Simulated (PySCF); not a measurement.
# How long does PBE0 take for C8H4F6?

C8H4F6 (SMILES FC(F)(F)c1ccc(C(F)(F)F)cc1) has 18 atoms, and is taken here as neutral and with spin multiplicity 1. An NMR calculation at the PBE0/pcSseg-1 level (258 basis functions) finished in 2.9 min in PySCF, on 1 thread of an Intel Xeon at 2.5 GHz.

Neighbour distances: C–F 1.33 to 1.34 Å, C–C 1.39 to 1.51 Å, C–H 1.09 Å. NMR calculation, run with PySCF 2.14.0 (with in-house routines). Settings: pcSseg-1 (258 functions); density fitting; continuum solvent, methanol. PBE0 took 2.9 min on 1 thread of an Intel Xeon at 2.5 GHz. Result: mean C shielding 50.9 ppm, mean H shielding 23.02 ppm, HOMO–LUMO gap 6.62 eV.

Another geometry was used too. Neighbour distances: C–F 1.34 Å, C–C 1.39 to 1.51 Å, C–H 1.09 Å. Single point, run with PySCF 2.14.0 (with in-house routines). Settings: ma-def2-SVP (272 functions); density fitting; continuum solvent, dimethylsulfoxide. ωB97X-D3(BJ) took 29 s on 1 thread of an Arm Neoverse V1. Result: energy −905.88771 hartree, HOMO–LUMO gap 10.78 eV, dipole 0.23 D.

Times are wall-clock times, each measured once on a host shared with other jobs, which makes it rough. Results belong to these settings; their convergence is not shown here.
